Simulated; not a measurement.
# CH4AlBrSi at 4 levels of theory: results, times and hardware

CH4AlBrSi (SMILES [SiH2]=[CH][AlH][Br]) has 8 atoms, and is taken here as neutral and with spin multiplicity 1. A run at the CCSD(T)/def2-SVP level (102 basis functions) took 6.9 s, on 2 threads of an Arm Neoverse V2.

Neighbour distances include: Al–Br 2.28 Å, Si–C 1.72 Å, Al–C 1.90 Å, Si–H 1.48 to 1.49 Å. Single points, run with an electronic-structure code. Each one ran with 2 threads of an Arm Neoverse V2.

| Method | Basis | Energy (hartree) | Correlation energy (hartree) | HOMO–LUMO gap (eV) | Dipole (D) | Wall time | Notes |
| --- | --- | --- | --- | --- | --- | --- | --- |
| PBE0 | def2-TZVPD (216 functions) | −3146.05503 | – | 5.03 | 2.67 | 10 s | also forces |
| MP2 | def2-TZVPP (219 functions) | −3144.15587 | −0.63220 | – | – | 6.3 s | 20 frozen orbitals |
| CCSD(T) | def2-SVP (102 functions) | −3143.55172 | −0.57421 | – | – | 6.9 s | 20 frozen orbitals |

No ratio to PBE0/def2-TZVPD is drawn for MP2/def2-TZVPP or CCSD(T)/def2-SVP, since the runs differ in settings.

Another geometry was used too. Neighbour distances include: Al–Br 2.27 Å, Si–C 1.77 Å, Al–C 1.93 Å, Si–H 1.46 Å. Single point, run with an electronic-structure code. Settings: def2-SVP (102 functions); no search from other starts. r²SCAN-D4 took 1.9 s on 2 threads of an Arm Neoverse V2. Result: energy −3146.01257 hartree.

The CCSD(T)/def2-SVP run was launched with `dft run input.yaml --threads 2 --pin off --max-ram 4350MiB --events-out events.jsonl --progress --plain --runs-dir runs`.

Each time is the wall time of a single run on a shared host, where other jobs can slow it. The program was a development build of December 2026, and later builds may differ in speed. Unless noted, its times include a search for a lower state from other starts. The results hold for the settings shown, and need not be converged.
